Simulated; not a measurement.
# Timings for C5H4ClNSe: HF and r²SCAN

C5H4ClNSe (SMILES ClC=Cc1ccn[se]1) has 12 atoms, and is taken here as neutral and with spin multiplicity 1. A run at the r²SCAN-D4/def2-SVP level (154 basis functions) took 2.6 s, on 4 threads of an Arm Neoverse V1. Every run below took under ten seconds.

Neighbour distances include: N–Se 1.77 Å, C–Se 1.87 Å, C–Cl 1.71 Å, C–N 1.31 Å. Single points, run with an electronic-structure code. Each one ran with 4 threads of an Arm Neoverse V1.

| Method | Basis | Energy (hartree) | Wall time | Notes |
| --- | --- | --- | --- | --- |
| r²SCAN-D4 | def2-SVP (154 functions) | −3108.60646 | 2.6 s | no search from other starts |
| HF | STO-3G (61 functions) | −3071.15040 | 0.34 s |  |

No ratio is drawn from the two times, since the runs differ in settings.

The r²SCAN-D4/def2-SVP run was launched with `dft run input.yaml --threads 4 --pin off --max-ram 7830MiB --events-out events.jsonl --progress --plain --runs-dir runs`.

Times are wall-clock times, each measured once on a shared host, where other jobs can slow it. The program was a development build of December 2026, and later builds may differ in speed. Unless noted, its times include a search for a lower state from other starts. Results belong to these settings; their convergence is not shown here.
